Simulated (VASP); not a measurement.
Timings for ErAs: PBE, r²SCAN and more

The system is a crystal of composition ErAs. A run at the r²SCAN level (2 atoms, 8×8×8 k mesh) finished in 24 min in VASP, with 1 MPI rank on an AMD EPYC (Zen 5).

Cell: 2 atoms, space group Fm-3m, edges of 4.053 Å, angles of 60°, 23.54 Å³ per atom. Single points with populations, run with VASP 6.6.1. Settings: an 8×8×8 k mesh; spin-polarised.

Method  Basis                 Gap (eV)  Pressure (GPa)  Net moment (μB)  Wall time  Hardware                                                 Notes
LDA     PAW (As, Er), 600 eV  none      −2.3            2.68             1.9 min    1 MPI rank, Intel Xeon Platinum 8488C (Sapphire Rapids)  also fields on a grid
PBE     PAW (As, Er), 520 eV  none      3.6             2.78             4.5 min    1 MPI rank, Intel Xeon Platinum 8488C (Sapphire Rapids)
r²SCAN  PAW (As, Er), 800 eV  none      2.3             2.88             24 min     1 MPI rank, AMD EPYC (Zen 5)

No ratio to PBE is drawn for r²SCAN, since the runs differ in hardware and settings. The time of r²SCAN includes a first step with PBE, which took 4.8 min.

The starting cell is the same as above. Relaxation of cell and atoms, computed with VASP 6.6.1. Further output: populations. Settings: plane waves to 800 eV with PAW (As, Er); an 8×8×8 k mesh; spin-polarised. r²SCAN took 2.2 h with 1 MPI rank on an AMD EPYC 7R13 (Zen 3). Result: relaxed volume 24.21 Å³/atom, no gap, net moment 2.89 μB.

The time of r²SCAN includes a first relaxation with PBE, which took 33 min.

Each step of the r²SCAN (single point) run was launched with:
    mpirun -np 1 vasp_std > vasp.out

Times are wall-clock times, each measured once on a shared host, where other jobs can slow it. Some runs may not have reached the lowest state. Results belong to these settings; their convergence is not shown here.
